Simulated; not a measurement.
# KAcTe2: results and run times by method

The system is a crystal of composition KAcTe2. A run at the r²SCAN level (4 atoms, 6×6×6 k mesh) finished in 25 s, on 2 threads of an Arm Neoverse V2. Every run below took under a minute.

Cell: 4 atoms, space group R-3m, edges of 8.729 Å, angles of 32.3°, 42.20 Å³ per atom. Single points with forces, stress and populations, computed with an electronic-structure code. Settings: plane waves to 600 eV with PAW; a 6×6×6 k mesh; no spin polarisation. Each one ran with 2 threads of an Arm Neoverse V2.
- LDA: 12 s; gap 1.78 eV, pressure −2.4 GPa, largest force 0.172 eV/Å
- PBEsol: 12 s; gap 1.82 eV, pressure −1.4 GPa, largest force 0.137 eV/Å
- r²SCAN (also fields on a grid): 25 s; gap 2.28 eV, pressure −0.1 GPa, largest force 0.051 eV/Å

No ratio to LDA is drawn for r²SCAN, since the runs differ in settings. From LDA to r²SCAN the gap goes from 1.78 to 2.28 eV.

The r²SCAN run was launched with `dft run input.yaml --threads 2 --pin off --max-ram 3072MiB --backend cpu --events-out ev --progress --plain --runs-dir out`.

Times are wall-clock times, each measured once on a host shared with other jobs, which makes it rough. The times of the program are those of a development build of December 2026. Gaps are read on the k mesh, which can miss the band edges. The results hold for the settings shown, and need not be converged.
